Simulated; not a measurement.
# The cost of calculations on C4H11Ga

C4H11Ga has 16 atoms, and is taken here as neutral and with spin multiplicity 1. A run at the CCSD(T)/def2-TZVPP level needed 4.1 s, on one NVIDIA H100 GPU and 2 threads of an AMD EPYC 7R13 (Zen 3). Every run below took under a minute.

Neighbour distances: Ga–C 1.98 Å, C–C 1.52 to 1.53 Å, Ga–H 1.58 Å, C–H 1.10 to 1.11 Å. Single points, run with an electronic-structure code. Settings: def2-TZVPP. Hardware for each run: one NVIDIA H100 GPU and 2 threads of an AMD EPYC 7R13 (Zen 3).

| Method | Energy (hartree) | Dipole (D) | Wall time | Notes |
| --- | --- | --- | --- | --- |
| LDA | −2079.37999 | 0.70 | 2.3 s | also forces |
| PBE-D4 | −2083.42865 | 0.70 | 2.4 s | also forces |
| B97M-V | −2083.58135 | 0.75 | 3.1 s | also forces |
| r²SCAN-D4 | −2083.83372 | 0.69 | 2.3 s | also forces |
| B3LYP-D4 | −2084.02834 | 0.66 | 2.2 s | also forces |
| PBE0-D4 | −2083.50089 | 0.66 | 2.2 s | also forces |
| ωB97M-V | −2083.73490 | 0.62 | 3.8 s | also forces |
| PBE-QIDH | −2083.07498 | – | 2.7 s |  |
| MP2 | −2081.95684 | – | 2.2 s |  |
| CCSD(T) | −2082.05037 | – | 4.1 s |  |

No ratio to PBE-D4 is drawn for the higher levels, because of different settings or a GPU on a shared host.

Another geometry was used too. Neighbour distances: Ga–C 1.98 Å, C–C 1.52 Å, Ga–H 1.58 Å, C–H 1.09 to 1.10 Å. Single points, computed with an electronic-structure code. Settings: def2-TZVPP. Each run used 4 threads of an Arm Neoverse V1.

| Method | Energy (hartree) | Correlation energy (hartree) | HOMO–LUMO gap (eV) | Wall time | Notes |
| --- | --- | --- | --- | --- | --- |
| BLYP-D4 | −2083.93403 | – | 3.99 | 3.7 s |  |
| RPA@PBE | −2082.68817 | −1.58664 | – | 11 s | 13 frozen orbitals |

With matching settings and hardware, RPA@PBE took about 3.0 times as long as BLYP-D4.

The RPA@PBE run was launched with `dft run in.yaml --threads 4 --pin off --events-out ev --progress --plain --max-ram 11315MiB`.

Each time is the wall time of a single run on a host shared with other jobs, which makes it rough. Other jobs may have used the GPU too. The times of the program are those of a development build of December 2026. Unless noted, its times include a search for a lower state from other starts. Results belong to these settings; their convergence is not shown here.
